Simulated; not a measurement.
# Timings for BSiOClF: PBE0, CCSD(T) and more

BSiOClF (SMILES F[B-]1=[Si](Cl)O1) has 5 atoms, and is taken here with a charge of −1 and with spin multiplicity 1. A run at the CCSD(T)/def2-SVPD level (117 basis functions) finished in 4.8 s, on 2 threads of an Intel Xeon 6975P-C (Granite Rapids). Every run below took under ten seconds.

Neighbour distances include: Si–Cl 2.31 Å, Si–O 1.91 Å, B–Si 1.96 Å, B–F 1.36 Å. Single points, computed with an electronic-structure code. Each one ran with 2 threads of an Intel Xeon 6975P-C (Granite Rapids).
- PBE0 (def2-TZVPD, 206 functions; also forces): 3.3 s; energy −949.42891 hartree, HOMO–LUMO gap 4.60 eV
- MP2 (def2-TZVPPD, 216 functions; 13 frozen orbitals): 3.3 s; energy −948.57447 hartree, correlation energy −0.88659 hartree
- CCSD(T) (def2-SVPD, 117 functions; 13 frozen orbitals): 4.8 s; energy −947.96334 hartree, correlation energy −0.76019 hartree

No ratio to PBE0/def2-TZVPD is drawn for MP2/def2-TZVPPD or CCSD(T)/def2-SVPD, since the runs differ in settings.

The CCSD(T)/def2-SVPD run was launched with `dft run input.yaml --threads 2 --pin off --max-ram 4350MiB --events-out events.jsonl --progress --plain --runs-dir runs`.

Each time is the wall time of a single run on a shared host, where other jobs can slow it. The times of the program are those of a development build of December 2026. Unless noted, its times include a search for a lower state from other starts. The results hold for the settings shown, and need not be converged.
